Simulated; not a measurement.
# The cost of calculations on Mg3N2

Mg3N2 has 5 atoms, and is taken here with a charge of +1 and with spin multiplicity 2. A run at the PBE0-D4/def2-TZVP level (158 basis functions) took 5.5 s, on 4 threads of an Arm Neoverse V2, building on an earlier run. Every run below took under ten seconds.

Neighbour distances: Mg–Mg 2.72 Å, Mg–N 2.08 Å. Single points, computed with an electronic-structure code. Settings: def2-TZVP (158 functions); unrestricted; no search from other starts; started from an earlier run. Each run used 4 threads of an Arm Neoverse V2.
- PBE-D4 (also forces): 3.0 s; energy −708.99119 hartree
- revPBE-D4: 2.7 s; energy −709.32746 hartree
- r²SCAN-D4: 6.5 s; energy −709.34162 hartree
- HF: 5.0 s; energy −707.46546 hartree
- PBE0-D4: 5.5 s; energy −709.02390 hartree

No ratio to PBE-D4 is drawn for r²SCAN-D4 or PBE0-D4, since the runs differ in settings. ⟨S²⟩ of the unrestricted determinant reaches 1.80, against 0.75 for a pure spin state.

The PBE0-D4 run was launched with `dft run in.yaml --threads 4 --pin off --events-out ev --progress --plain --max-ram 3916MiB`.

Times are wall-clock times, each measured once on a host shared with other jobs, which makes it rough. The times of the program are those of a development build of December 2026. The results hold for the settings shown, and need not be converged.
